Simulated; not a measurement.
# How long does r²SCAN take for C3H2FSn?

C3H2FSn (SMILES F[C]1=C[CH]=[Sn]1) has 7 atoms, and is taken here as neutral and with spin multiplicity 2. A run at the r²SCAN-D4/def2-SVP level (92 basis functions) needed 1.7 s, on 2 threads of an Intel Xeon 6975P-C (Granite Rapids). Every run below took under ten seconds.

Neighbour distances: Sn–C 2.17 to 2.30 Å, C–F 1.35 Å, C–C 1.37 to 1.42 Å, C–H 1.08 Å. Single points, run with an electronic-structure code. Settings: unrestricted. Each run used 2 threads of an Intel Xeon 6975P-C (Granite Rapids).
- r²SCAN-D4 (def2-SVP, 92 functions; no search from other starts; core potential): 1.7 s; energy −429.35346 hartree
- HF (STO-3G, 49 functions): 2.5 s; energy −6174.60435 hartree

No ratio is drawn from the two times, since the runs differ in settings. ⟨S²⟩ of the unrestricted determinant reaches 1.14, against 0.75 for a pure spin state.

The r²SCAN-D4/def2-SVP run was launched with `dft run input.yaml --threads 2 --pin off --max-ram 4350MiB --events-out events.jsonl --progress --plain --runs-dir runs`.

Each time is the wall time of a single run on a host shared with other jobs, which makes it rough. The program was a development build of December 2026, and later builds may differ in speed. Unless noted, its times include a search for a lower state from other starts. Results belong to these settings; their convergence is not shown here.
